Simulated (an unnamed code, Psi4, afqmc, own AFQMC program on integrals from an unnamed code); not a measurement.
CH4AlS: results and run times by method

CH4AlS has 7 atoms, and is taken here as neutral and with spin multiplicity 2.

Neighbour distances: Al–S 2.21 Å, Al–C 1.97 Å, S–H 1.35 Å, C–H 1.10 Å. Single points, run with the unnamed code. Settings: unrestricted.

Method   Basis                       Energy (hartree)  Correlation energy (hartree)  Wall time  Hardware                                           Notes
PBE      def2-TZVP (129 functions)   −680.81006        –                             2.9 s      1 thread, AMD EPYC 7R13 (Zen 3)
r²SCAN   def2-TZVP (129 functions)   −681.09867        –                             6.5 s      1 thread, AMD EPYC 7R13 (Zen 3)
B3LYP    def2-TZVP (129 functions)   −681.22114        –                             3.6 s      1 thread, AMD EPYC 7R13 (Zen 3)
PBE0     def2-TZVP (129 functions)   −680.87352        –                             3.6 s      1 thread, AMD EPYC 7R13 (Zen 3)
ωB97M-V  def2-TZVP (129 functions)   −681.10483        –                             13 s       1 thread, AMD EPYC 7R13 (Zen 3)
B2PLYP   def2-TZVP (129 functions)   −680.88678        –                             5.0 s      1 thread, AMD EPYC 7R13 (Zen 3)                    11 frozen orbitals
CCSD(T)  def2-TZVPP (171 functions)  −680.17573        −0.47302                      7.0 s      1 × NVIDIA H100 + 1 thread, AMD EPYC 7R13 (Zen 3)  11 frozen orbitals
CCSD(T)  def2-QZVPP (317 functions)  −680.22519        −0.50243                      24 s       1 × NVIDIA H100 + 1 thread, AMD EPYC 7R13 (Zen 3)  11 frozen orbitals

No ratio to PBE/def2-TZVP is drawn for the higher levels, because of different hardware or settings or searches for a lower state.

The geometry is the same as above. Single point, computed with afqmc (an in-house AFQMC program). Settings: def2-TZVP (129 functions); unrestricted; 17 correlated electrons; integrals made beforehand; AFQMC/CISD (phaseless, with the CISD trial state; statistical error 0.37 millihartree). Result: energy −680.16120 hartree.

Neighbour distances at the start: Al–S 2.24 Å, Al–C 1.96 Å, S–H 1.45 Å, C–H 1.10 to 1.17 Å. Geometry optimisation, computed with the unnamed code. Settings: def2-SVP (70 functions); unrestricted. PBE0 took 61 s on one NVIDIA H100 GPU and 1 thread of an AMD EPYC 7R13 (Zen 3). Result: energy −680.60642 hartree, dipole 1.89 D.

Another geometry was used too. Neighbour distances: Al–S 2.20 Å, Al–C 1.95 Å, S–H 1.36 Å, C–H 1.11 Å. Single point, computed with Psi4 1.11. Settings: cc-pVTZ (154 functions); unrestricted; density fitting; density fitting for correlation; MP2 (11 frozen orbitals). Result: energy −680.12570 hartree, correlation energy −0.41495 hartree.

The AFQMC/CISD/def2-TZVP run was launched with:
    afqmc ham --method phaseless --trial cisd --walkers 900 --populations 20 --least-time 60 --time-step 0.005 --steps-per-block 50 --equilibration-blocks 28 --max-blocks 4000 --target-error 0.00024 --factor-cut 1e-05 --start spin_pure --seed 5450 --release-times 0.24,0.51,0.99,1.5 --release-step 0.03 --release-every 4 --taylor-order 6

Each time is the wall time of a single run on a host shared with other jobs, which makes it rough. Other jobs may have used the GPU too. The unnamed code was a development build of December 2026, and later builds may differ in speed. Unless noted, its times include a search for a lower state from other starts. Results belong to these settings; their convergence is not shown here.
